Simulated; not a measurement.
Al2NH3: results and run times by method

Al2NH3 has 6 atoms, and is taken here as neutral and with spin multiplicity 1. A run at the CCSD(T)/def2-TZVPP level (157 basis functions) needed 12 s, on 2 threads of an Intel Xeon Platinum 8259CL (Cascade Lake).

Neighbour distances: Al–N 1.79 to 1.81 Å, Al–H 1.58 to 1.59 Å, N–H 1.02 Å. Single points, computed with an electronic-structure code. Settings: def2-TZVPP (157 functions). Each run used 2 threads of an Intel Xeon Platinum 8259CL (Cascade Lake).

Method     Energy (hartree)  Correlation energy (hartree)  HOMO–LUMO gap (eV)  Wall time  Notes
PBE-D4     −541.14390        –                             –                   1.9 s
r²SCAN-D4  −541.39530        –                             –                   3.2 s
B3LYP-D4   −541.54553        –                             –                   2.2 s
PBE0-D4    −541.19087        –                             4.93                2.1 s
ωB97M-V    −541.43381        –                             –                   6.5 s
CCSD(T)    −540.50667        −0.39483                      –                   12 s       11 frozen orbitals

On like hardware and at like settings, r²SCAN-D4 took about 1.7 times as long as PBE-D4, ωB97M-V about 3.5 times and CCSD(T) about 6.5 times.

The CCSD(T) run was launched with:
    dft run in.yaml --threads 2 --pin off --events-out ev --progress --plain --max-ram 4352MiB

Each time is the wall time of a single run on a host shared with other jobs, which makes it rough. The times of the program are those of a development build of December 2026. Unless noted, its times include a search for a lower state from other starts. Results belong to these settings; their convergence is not shown here.
